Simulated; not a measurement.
# The cost of calculations on C2H10NSbSi

C2H10NSbSi has 15 atoms, and is taken here with a charge of +1 and with spin multiplicity 2. A run at the PBE0-DH/def2-mTZVP level (145 basis functions) took 20 s, on 4 threads of an Arm Neoverse V2. Every run below took under a minute.

Neighbour distances include: Si–Sb 2.58 Å, Sb–N 2.04 Å, C–N 1.44 to 1.45 Å, Sb–H 1.73 Å. Single points with forces, computed with an electronic-structure code. Settings: unrestricted; core potential. Hardware for each run: 4 threads of an Arm Neoverse V2.
- r²SCAN-D4 (def2-TZVP, 240 functions): 43 s; energy −666.45922 hartree
- PBE0-DH (def2-mTZVP, 145 functions; 12 frozen orbitals): 20 s; energy −666.02058 hartree

No cost ratio is given, since the runs differ in settings.

The PBE0-DH/def2-mTZVP run was launched with `dft run in.yaml --threads 4 --pin off --events-out ev --progress --plain --max-ram 11315MiB`.

Each time is the wall time of a single run on a host shared with other jobs, which makes it rough. The program was a development build of December 2026, and later builds may differ in speed. Unless noted, its times include a search for a lower state from other starts. Results belong to these settings; their convergence is not shown here.
